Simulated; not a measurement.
# What PBE and CCSD(T) cost for CH5LiSi2

CH5LiSi2 has 9 atoms, and is taken here as neutral and with spin multiplicity 1. A run at the CCSD(T)/def2-TZVPP level (204 basis functions) needed 29 s, on 2 threads of an Intel Xeon at 2.6 GHz. Every run below took under a minute.

Neighbour distances include: Si–Si 2.24 Å, Si–C 1.82 to 1.83 Å, Li–Si 2.43 Å, Li–C 2.00 Å. Single points, computed with an electronic-structure code. Settings: def2-TZVPP (204 functions). Hardware for each run: 2 threads of an Intel Xeon at 2.6 GHz.

| Method | Energy (hartree) | Correlation energy (hartree) | HOMO–LUMO gap (eV) | Wall time | Notes |
| --- | --- | --- | --- | --- | --- |
| PBE-D4 | −627.22929 | – | – | 2.2 s |  |
| r²SCAN-D4 | −627.52312 | – | – | 3.4 s |  |
| B3LYP-D4 | −627.66527 | – | – | 2.9 s |  |
| PBE0-D4 | −627.29614 | – | 4.40 | 2.8 s |  |
| ωB97M-V | −627.52206 | – | – | 9.0 s |  |
| CCSD(T) | −626.59812 | −0.53503 | – | 29 s | 11 frozen orbitals |

At the same numerical settings on the same kind of machine, r²SCAN-D4 took about 1.5 times as long as PBE-D4, ωB97M-V about 4.1 times and CCSD(T) about 13 times.

The CCSD(T) run was launched with `dft run in.yaml --threads 2 --pin off --events-out ev --progress --plain --max-ram 4352MiB`.

Times are wall-clock times, each measured once on a shared host, where other jobs can slow it. The times of the program are those of a development build of December 2026. Unless noted, its times include a search for a lower state from other starts. Results belong to these settings; their convergence is not shown here.
